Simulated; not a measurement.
# How long does CCSD(T) take for BSiOCl?

BSiOCl has 4 atoms, and is taken here as neutral and with spin multiplicity 1. A run at the CCSD(T)/def2-TZVPP level (146 basis functions) needed 12 s, on 2 threads of an Arm Neoverse V2.

Neighbour distances: Si–Cl 2.07 Å, Si–O 1.68 Å, B–O 1.29 Å. Single points, computed with an electronic-structure code. Settings: def2-TZVPP (146 functions). Hardware for each run: 2 threads of an Arm Neoverse V2.
- PBE-D4: 1.1 s; energy −849.40677 hartree
- r²SCAN-D4: 2.6 s; energy −849.74201 hartree
- B3LYP-D4: 1.5 s; energy −849.90418 hartree
- PBE0-D4: 1.4 s; energy −849.46821 hartree, HOMO–LUMO gap 3.86 eV
- ωB97M-V: 4.6 s; energy −849.80501 hartree
- CCSD(T) (12 frozen orbitals): 12 s; energy −848.73233 hartree, correlation energy −0.64100 hartree

At the same numerical settings on the same kind of machine, r²SCAN-D4 took about 2.3 times as long as PBE-D4, ωB97M-V about 4.1 times and CCSD(T) about 10 times.

The CCSD(T) run was launched with `dft run in.yaml --threads 2 --pin off --events-out ev --progress --plain --max-ram 4352MiB`.

Times are wall-clock times, each measured once on a shared host, where other jobs can slow it. The times of the program are those of a development build of December 2026. Unless noted, its times include a search for a lower state from other starts. Results belong to these settings; their convergence is not shown here.
